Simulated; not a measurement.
# How long does r²SCAN take for ZnSi2Cl?

ZnSi2Cl (SMILES [Si+]#[Si][Zn][Cl]) has 4 atoms, and is taken here with a charge of +1 and with spin multiplicity 1. A run at the r²SCAN-D4/def2-SVP level (85 basis functions) needed 5.4 s, on 1 thread of an Intel Xeon Platinum 8259CL (Cascade Lake). Every run below took under ten seconds.

Neighbour distances: Zn–Cl 2.09 Å, Zn–Si 2.56 Å, Si–Si 2.23 Å. Single points, computed with an electronic-structure code. Each run used 1 thread of an Intel Xeon Platinum 8259CL (Cascade Lake).

| Method | Basis | Energy (hartree) | Wall time | Notes |
| --- | --- | --- | --- | --- |
| r²SCAN-D4 | def2-SVP (85 functions) | −2817.52839 | 5.4 s | no search from other starts |
| HF | STO-3G (45 functions) | −2782.82317 | 5.1 s |  |

No cost ratio is given, since the runs differ in settings.

The r²SCAN-D4/def2-SVP run was launched with `dft run input.yaml --threads 1 --pin off --max-ram 2610MiB --events-out events.jsonl --progress --plain --runs-dir runs`.

Each time is the wall time of a single run on a shared host, where other jobs can slow it. The program was a development build of December 2026, and later builds may differ in speed. Unless noted, its times include a search for a lower state from other starts. Results belong to these settings; their convergence is not shown here.
